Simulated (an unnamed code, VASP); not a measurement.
# How long does HSE06 take for Si23HO47?

The system is a supercell of composition Si23HO47 with a charge of +1 per cell. A run at the HSE06 level (71 atoms, 1×1×1 shifted k mesh) took 45 s in the unnamed code, on one NVIDIA GB300 GPU and 8 threads of an Arm Neoverse V2.

Cell: 71 atoms, edges of 9.902, 9.902 and 10.886 Å, angles of 90°, 90° and 120°, 13.02 Å³ per atom. Single point with forces, populations and analysis of states, run with the unnamed code. Settings: plane waves to 420 eV with PAW; a 1×1×1 shifted k mesh; spin-polarised; symmetry off. HSE06 took 45 s on one NVIDIA GB300 GPU and 8 threads of an Arm Neoverse V2. Result: gap 1.71 eV, largest force 2.060 eV/Å, net moment 4.00 μB.

The forces show that the atoms are well away from equilibrium.

Cell: 71 atoms, edges of 9.902, 9.902 and 10.886 Å, angles of 90°, 90° and 120°, 13.02 Å³ per atom. Its atoms' positions may differ from those above. Single point with forces, stress and populations, run with VASP 6.6.1. Settings: plane waves to 520 eV with PAW (H, O, Si); a 1×1×1 shifted k mesh; spin-polarised; symmetry off; total moment held; PBEsol. Result: largest force 0.438 eV/Å, net moment 2.00 μB.

The HSE06 run was launched with `dft run in.yaml --threads 8 --pin off --max-ram 118750MiB --runs-dir r --events-out ev --progress --plain --backend cuda --devices 0,`.

Each time is the wall time of a single run on a host shared with other jobs, which makes it rough. Other jobs may have used the GPU too. The times of the unnamed code are those of a development build of December 2026. With spin, its times can include a search for a lower state. Gaps lie between the cell's highest filled and lowest empty level on the k mesh. The 1×1×1 mesh is coarse, and a denser one would cost more. The results hold for the settings shown, and need not be converged.
